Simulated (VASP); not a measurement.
# What PBE and r²SCAN cost for LaVO3

The system is a slab of composition LaVO3. A run at the r²SCAN level (5 atoms, 5×5×1 k mesh) took 42 min in VASP, with 1 MPI rank on an Intel Xeon.

Cell: 5 atoms, edges of 3.797, 3.953 and 19.032 Å, angles of 90°, 90° and 90.6°. Single point with forces, stress, populations and fields on a grid, run with VASP 6.6.1. Settings: plane waves to 580 eV with PAW (La, O, V_sv); a 5×5×1 k mesh; spin-polarised. r²SCAN took 42 min with 1 MPI rank on an Intel Xeon. Result: no gap, largest force 2.588 eV/Å, net moment 1.99 μB.

The forces show that the atoms are well away from equilibrium. The time of r²SCAN includes a first step with PBE, which took 9.1 min.

Another structure of this composition: 5 atoms, edges of 4.005, 5.614 and 18.438 Å, angles of 90°, 90° and 90.4°. Single point with forces, stress and fields on a grid, run with VASP 6.6.1. Settings: plane waves to 520 eV with PAW (La, O, V_sv); a 5×3×1 k mesh; no spin polarisation. PBE+U (U = 1.44 eV on V) took 3.5 min with 1 MPI rank on an AMD EPYC 7R13 (Zen 3). Result: no gap, largest force 6.938 eV/Å.

The forces show that the atoms are well away from equilibrium. A busy host probably lengthened the run of PBE+U.

Each step of the r²SCAN run was launched with `mpirun -np 1 vasp_std > vasp.out`.

Each time is the wall time of a single run on a host shared with other jobs, which makes it rough. Results belong to these settings; their convergence is not shown here.
